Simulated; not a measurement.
The cost of calculations on BeTe4

The system is a crystal of composition BeTe4. A run at the r²SCAN level (5 atoms, 12×12×12 k mesh) needed 2.5 min, on 1 thread of an Intel Xeon at 2.7 GHz. Every run below took under five minutes.

Cell: 5 atoms, space group R3m, edges of 10.535 Å, angles of 22.7°, 30.59 Å³ per atom. Single points, run with an electronic-structure code. Settings: a 12×12×12 k mesh; no spin polarisation. Each run used 1 thread of an Intel Xeon at 2.7 GHz.

Method  Basis        Gap (eV)  Pressure (GPa)  Largest force (eV/Å)  Wall time  Notes
PBE     PAW, 420 eV  0.36      –               –                     75 s       started from an earlier run; also analysis of states
r²SCAN  PAW, 500 eV  0.46      −0.5            0.120                 2.5 min    also forces and stress

No cost ratio is given, since the runs differ in settings.

The r²SCAN run was launched with:
    dft run input.yaml --threads 1 --pin off --max-ram 2560MiB --backend cpu --events-out ev --progress --plain --runs-dir out

Times are wall-clock times, each measured once on a shared host, where other jobs can slow it. The program was a development build of December 2026, and later builds may differ in speed. Gaps are read on the k mesh, which can miss the band edges. The results hold for the settings shown, and need not be converged.
